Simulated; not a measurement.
# The cost of calculations on AlSbH2O3Cl2

AlSbH2O3Cl2 has 9 atoms, and is taken here as neutral and with spin multiplicity 1. A run at the CCSD(T)/def2-TZVPP level finished in 2.5 min, on 8 threads of an AMD EPYC 9R45 (Zen 5). Every run below took under five minutes.

Neighbour distances include: Sb–Cl 2.37 to 2.47 Å, Al–Sb 3.10 Å, Sb–O 1.92 Å, Al–Cl 2.58 Å. Single points, run with an electronic-structure code. Settings: def2-TZVPP; core potential. Each run used 8 threads of an AMD EPYC 9R45 (Zen 5).

| Method | Energy (hartree) | Dipole (D) | Wall time | Notes |
| --- | --- | --- | --- | --- |
| LDA | −1624.42173 | 2.70 | 0.86 s | also forces |
| PBE-D4 | −1629.66460 | 2.75 | 1.1 s | also forces |
| B97M-V | −1630.03509 | 2.94 | 3.0 s | also forces |
| r²SCAN-D4 | −1630.30993 | 2.84 | 1.8 s | also forces |
| B3LYP-D4 | −1630.54964 | 3.03 | 2.2 s | also forces |
| PBE0-D4 | −1629.75739 | 2.97 | 2.3 s | also forces |
| ωB97M-V | −1630.24912 | 3.06 | 4.4 s | also forces |
| PBE-QIDH | −1629.26595 | – | 2.6 s |  |
| MP2 | −1627.87568 | – | 1.9 s |  |
| CCSD(T) | −1627.95238 | – | 2.5 min |  |

At the same numerical settings on the same kind of machine, r²SCAN-D4 took about 1.6 times as long as PBE-D4, and ωB97M-V about 4.1 times. No ratio to PBE-D4 is drawn for PBE-QIDH, MP2 or CCSD(T), since the runs differ in settings.

The CCSD(T) run was launched with `dft run input.yaml --threads 8 --pin off --max-ram 18432MiB --backend cpu --events-out ev --progress --plain --runs-dir out`.

Times are wall-clock times, each measured once on a shared host, where other jobs can slow it. The times of the program are those of a development build of December 2026. Unless noted, its times include a search for a lower state from other starts. The results hold for the settings shown, and need not be converged.
